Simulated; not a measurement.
# How long does CCSD(T) take for C2H4Cl2OSi?

C2H4Cl2OSi (SMILES C=C[Si](O)(Cl)Cl) has 10 atoms, and is taken here as neutral and with spin multiplicity 1. A run at the CCSD(T)/def2-TZVPP level (275 basis functions) needed 13 s, on one NVIDIA H100 GPU and 2 threads of an AMD EPYC 7R13 (Zen 3). Every run below took under a minute.

Neighbour distances include: Si–Cl 2.05 Å, Si–O 1.63 Å, Si–C 1.83 Å, C–C 1.33 Å. Single points, computed with an electronic-structure code.

| Method | Basis | Energy (hartree) | Correlation energy (hartree) | HOMO–LUMO gap (eV) | Dipole (D) | Wall time | Hardware | Notes |
| --- | --- | --- | --- | --- | --- | --- | --- | --- |
| LDA | def2-TZVPP (275 functions) | −1358.59210 | – | 5.24 | – | 8.5 s | 1 × NVIDIA H100 + 2 threads, AMD EPYC 7R13 (Zen 3) |  |
| BLYP-D4 | def2-TZVPP (275 functions) | −1363.95185 | – | 5.28 | – | 6.0 s | 1 × NVIDIA H100 + 2 threads, AMD EPYC 7R13 (Zen 3) |  |
| B97M-V | def2-TZVPP (275 functions) | −1363.66003 | – | 5.82 | – | 11 s | 1 × NVIDIA H100 + 2 threads, AMD EPYC 7R13 (Zen 3) |  |
| r²SCAN-D4 | def2-TZVPP (275 functions) | −1363.82407 | – | 5.75 | 1.36 | 7.0 s | 1 × NVIDIA H100 + 2 threads, AMD EPYC 7R13 (Zen 3) | also forces |
| HSE06-D4 | def2-TZVPP (275 functions) | −1363.36763 | – | 6.69 | – | 7.0 s | 1 × NVIDIA H100 + 2 threads, AMD EPYC 7R13 (Zen 3) |  |
| PBE0-D4 | def2-TZVPP (275 functions) | −1363.39787 | – | 7.48 | – | 12 s | 1 × NVIDIA H100 + 2 threads, AMD EPYC 7R13 (Zen 3) |  |
| ωB97X-V | def2-TZVPP (275 functions) | −1363.75883 | – | 12.09 | – | 11 s | 1 × NVIDIA H100 + 2 threads, AMD EPYC 7R13 (Zen 3) |  |
| B2PLYP | def2-TZVPP (275 functions) | −1363.49314 | – | – | – | 8.0 s | 1 × NVIDIA H100 + 2 threads, AMD EPYC 7R13 (Zen 3) | 18 frozen orbitals |
| MP2 | cc-pV(Q+d)Z (477 functions) | −1362.29783 | −1.13910 | – | – | 12 s | 1 × NVIDIA H100 + 2 threads, AMD EPYC 7R13 (Zen 3) | 18 frozen orbitals |
| RPA@PBE | def2-TZVPP (275 functions) | −1362.74547 | −1.69445 | – | – | 6.5 s | 1 × NVIDIA H100 + 2 threads, AMD EPYC 7R13 (Zen 3) | 18 frozen orbitals |
| CCSD(T) | def2-SVP (116 functions) | −1361.38617 | −0.87766 | – | – | 11 s | 2 threads, AMD EPYC 7R13 (Zen 3) | 18 frozen orbitals |
| CCSD(T) | def2-TZVPP (275 functions) | −1362.26927 | −1.14916 | – | – | 13 s | 1 × NVIDIA H100 + 2 threads, AMD EPYC 7R13 (Zen 3) | 18 frozen orbitals |

No ratio to LDA/def2-TZVPP is drawn for the higher levels, because of different hardware or settings or a GPU on a shared host.

The CCSD(T)/def2-TZVPP run was launched with `dft run in.yaml --threads 2 --pin off --events-out ev --progress --plain --max-ram 32768MiB --backend cuda --devices 0, --max-vram 18GiB`.

Times are wall-clock times, each measured once on a host shared with other jobs, which makes it rough. Other jobs may have used the GPU too. The program was a development build of December 2026, and later builds may differ in speed. Unless noted, its times include a search for a lower state from other starts. The results hold for the settings shown, and need not be converged.
